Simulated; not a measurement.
# What PBE and CCSD(T) cost for GaSiH

GaSiH has 3 atoms, and is taken here with a charge of +1 and with spin multiplicity 2. A run at the CCSD(T)/def2-QZVPP level (189 basis functions) needed 72 s, on 1 thread of an Arm Neoverse V2.

Neighbour distances: Ga–Si 2.45 Å, Si–H 1.51 Å. Single points, run with an electronic-structure code. Settings: def2-QZVPP (189 functions). Each run used 1 thread of an Arm Neoverse V2.

| Method | Energy (hartree) | Correlation energy (hartree) | Wall time | Notes |
| --- | --- | --- | --- | --- |
| BLYP | −2214.73592 | – | 27 s | unrestricted |
| PBE | −2214.20803 | – | 25 s | unrestricted |
| B97M-V | −2214.19233 | – | 99 s | unrestricted |
| r²SCAN | −2214.59437 | – | 82 s | unrestricted |
| HF | −2212.49624 | – | 32 s | unrestricted |
| B3LYP | −2214.71987 | – | 15 s | unrestricted |
| PBE0 | −2214.26429 | – | 19 s | unrestricted |
| ωB97M-V | −2214.51452 | – | 35 s | unrestricted |
| B2PLYP | −2214.10834 | – | 21 s | 19 frozen orbitals; unrestricted |
| CCSD(T) | −2212.65672 | −0.16638 | 72 s | 19 frozen orbitals; restricted open-shell |

No ratio to PBE is drawn for the higher levels, because of different settings or searches for a lower state. ⟨S²⟩ of the unrestricted determinant reaches 1.00, against 0.75 for a pure spin state.

The CCSD(T) run was launched with `dft run in.yaml --threads 1 --pin off --events-out ev --progress --plain --max-ram 2393MiB`.

Times are wall-clock times, each measured once on a shared host, where other jobs can slow it. The times of the program are those of a development build of December 2026. Unless noted, its times include a search for a lower state from other starts. The results hold for the settings shown, and need not be converged.
